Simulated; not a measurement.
# How long does CCSD(T) take for C2H7BSn?

C2H7BSn (SMILES BC=[CH][SnH3]) has 11 atoms, and is taken here as neutral and with spin multiplicity 1. A run at the CCSD(T)/def2-TZVPP level (241 basis functions) needed 1.9 min, on 4 threads of an Arm Neoverse V2. Every run below took under five minutes.

Neighbour distances include: Sn–C 2.14 Å, C–C 1.34 Å, B–C 1.54 Å, Sn–H 1.71 Å. Single points, computed with an electronic-structure code. Settings: core potential. Hardware for each run: 4 threads of an Arm Neoverse V2.

| Method | Basis | Energy (hartree) | Correlation energy (hartree) | HOMO–LUMO gap (eV) | Dipole (D) | Wall time | Notes |
| --- | --- | --- | --- | --- | --- | --- | --- |
| LDA | def2-TZVPP (241 functions) | −318.12000 | – | 3.54 | – | 1.0 s |  |
| BLYP-D4 | def2-TZVPP (241 functions) | −319.43102 | – | 3.77 | – | 1.6 s |  |
| B97M-V | def2-TZVPP (241 functions) | −319.55030 | – | 4.26 | – | 7.0 s |  |
| r²SCAN-D4 | def2-TZVPP (241 functions) | −319.53945 | – | 4.16 | 0.97 | 3.7 s | also forces |
| CAM-B3LYP-D4 | def2-TZVPP (241 functions) | −319.45402 | – | 8.35 | – | 2.3 s |  |
| HSE06-D4 | def2-TZVPP (241 functions) | −319.39009 | – | 5.10 | – | 2.3 s |  |
| PBE0-D4 | def2-TZVPP (241 functions) | −319.39960 | – | 5.88 | – | 2.1 s |  |
| PBE-QIDH | def2-TZVPP (241 functions) | −319.18120 | – | – | – | 4.1 s | 7 frozen orbitals |
| MP2 | def2-QZVPP (463 functions) | −318.81740 | −0.99724 | – | – | 16 s | 7 frozen orbitals |
| RPA@PBE | def2-TZVPP (241 functions) | −319.00862 | −1.24609 | – | – | 4.4 s | 7 frozen orbitals |
| CCSD(T) | def2-TZVPP (241 functions) | −318.64184 | −0.82819 | – | – | 1.9 min | 7 frozen orbitals |

At the same numerical settings on the same kind of machine, PBE-QIDH/def2-TZVPP took about 4.1 times as long as LDA/def2-TZVPP, RPA@PBE/def2-TZVPP about 4.4 times and CCSD(T)/def2-TZVPP about 110 times. No ratio to LDA/def2-TZVPP is drawn for r²SCAN-D4/def2-TZVPP or MP2/def2-QZVPP, since the runs differ in settings.

Times are wall-clock times, each measured once on a shared host, where other jobs can slow it. The program was a development build of December 2026, and later builds may differ in speed. Unless noted, its times include a search for a lower state from other starts. The results hold for the settings shown, and need not be converged.
